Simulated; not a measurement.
# Timings for Si37H51: PBE, MP2 and more

Si37H51 has 88 atoms, and is taken here as neutral and with spin multiplicity 2. A run at the MP2/def2-SVP level (921 basis functions) finished in 21 s, on one NVIDIA H100 GPU and 11 threads of an AMD EPYC 7R13 (Zen 3), building on an earlier run. Every run below took under a minute.

Neighbour distances: Si–Si 2.33 to 2.37 Å, Si–H 1.51 Å. Single points, computed with an electronic-structure code. Settings: unrestricted; no search from other starts. Each one ran with one NVIDIA H100 GPU and 11 threads of an AMD EPYC 7R13 (Zen 3).
- PBE-D4 (def2-SVP, 921 functions; density fitting; started from an earlier run): 6.5 s; energy −10733.60514 hartree
- r²SCAN-D4 (def2-SVP, 921 functions; density fitting; started from an earlier run): 9.0 s; energy −10738.11995 hartree
- HF (6-31G, 583 functions; density fitting): 7.0 s; energy −10718.53586 hartree
- B3LYP-D4 (6-31G, 583 functions; density fitting): 8.0 s; energy −10741.81047 hartree
- PBE0-D4 (def2-SVP, 921 functions; density fitting; started from an earlier run; also forces): 19 s; energy −10734.70786 hartree, dipole 0.05 D
- MP2 (def2-SVP, 921 functions; 185 frozen orbitals; started from an earlier run): 21 s; energy −10720.68184 hartree, correlation energy −3.64784 hartree

No ratio to PBE-D4/def2-SVP is drawn for the higher levels, because of different settings or a start from an earlier run.

The MP2/def2-SVP run was launched with `dft run in.yaml --threads 11 --pin off --events-out ev --progress --plain --max-ram 110592MiB --backend cuda --devices 0, --max-vram 75GiB`.

Each time is the wall time of a single run on a shared host, where other jobs can slow it. The program was a development build of December 2026, and later builds may differ in speed. The results hold for the settings shown, and need not be converged.
